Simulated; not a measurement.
# How long does CCSD(T) take for LiMgBH2O?

LiMgBH2O has 6 atoms, and is taken here as neutral and with spin multiplicity 1. A run at the CCSD(T)/def2-TZVPP level (141 basis functions) took 26 s, on 2 threads of an Arm Neoverse V2.

Neighbour distances include: Mg–O 1.79 Å, Mg–B 2.27 Å, Li–B 2.17 Å, O–H 0.95 Å. Single points, computed with an electronic-structure code. Settings: def2-TZVPP (141 functions). Each run used 2 threads of an Arm Neoverse V2.
- PBE-D4: 1.5 s; energy −308.59459 hartree
- r²SCAN-D4: 3.0 s; energy −308.77434 hartree
- B3LYP-D4: 1.9 s; energy −308.90774 hartree
- PBE0-D4: 1.8 s; energy −308.62095 hartree, HOMO–LUMO gap 2.70 eV
- ωB97M-V: 7.5 s; energy −308.80880 hartree
- CCSD(T) (3 frozen orbitals): 26 s; energy −308.39328 hartree, correlation energy −0.63288 hartree

At the same numerical settings on the same kind of machine, r²SCAN-D4 took about 2.1 times as long as PBE-D4, ωB97M-V about 5.2 times and CCSD(T) about 17 times.

The CCSD(T) run was launched with `dft run in.yaml --threads 2 --pin off --events-out ev --progress --plain --max-ram 4352MiB`.

Times are wall-clock times, each measured once on a shared host, where other jobs can slow it. The program was a development build of December 2026, and later builds may differ in speed. Unless noted, its times include a search for a lower state from other starts. Results belong to these settings; their convergence is not shown here.
